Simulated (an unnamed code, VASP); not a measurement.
# KNbO3: results and run times by method

The system is a crystal of composition KNbO3. A run at the HSE06 level (5 atoms, 4×4×4 k mesh) needed 11 s in the unnamed code, on 4 threads of an Intel Xeon 6975P-C (Granite Rapids).

Cell: 5 atoms, space group Pm-3m, edges of 3.996 Å, angles of 90°, 12.77 Å³ per atom. Single points with forces, stress and bands on a path, computed with the unnamed code. Settings: no spin polarisation. Each one ran with 4 threads of an Intel Xeon 6975P-C (Granite Rapids).
- PBE (plane waves to 420 eV with PAW; 6×6×6 mesh): 0.78 s; gap 1.57 eV, pressure 4.1 GPa
- r²SCAN (plane waves to 500 eV with PAW; 6×6×6 mesh): 1.1 s; gap 1.95 eV, pressure 0.0 GPa
- HSE06 (plane waves to 420 eV with PAW; 4×4×4 mesh; also fields on a grid): 11 s; gap 2.81 eV, pressure −2.2 GPa
- PBE0 (plane waves to 420 eV with PAW; 4×4×4 mesh): 11 s; gap 3.55 eV, pressure −2.3 GPa

No ratio to PBE is drawn for r²SCAN, HSE06 or PBE0, since the runs differ in settings.

Starting cell: 5 atoms, space group Pm-3m, edges of 4.029 Å, angles of 90°, 13.08 Å³ per atom. Relaxations of cell and atoms, computed with VASP 6.6.1. Settings: plane waves to 600 eV with PAW (K_sv, Nb_sv, O); a 5×5×5 k mesh; no spin polarisation. Each one ran with 1 MPI rank on an Intel Xeon Platinum 8488C (Sapphire Rapids).
- PBE: relaxed volume 13.04 Å³/atom, gap 1.62 eV
- r²SCAN: relaxed volume 12.76 Å³/atom, gap 2.04 eV

The cell relaxes to 12.76 Å³ per atom with r²SCAN, against 13.04 with PBE.

The HSE06 run was launched with `dft run input.yaml --threads 4 --pin off --max-ram 7372MiB --backend cpu --events-out ev --progress --plain --runs-dir out`.

Times are wall-clock times, each measured once on a host shared with other jobs, which makes it rough. The times of the unnamed code are those of a development build of December 2026. Gaps are read on the k mesh, which can miss the band edges. Results belong to these settings; their convergence is not shown here.
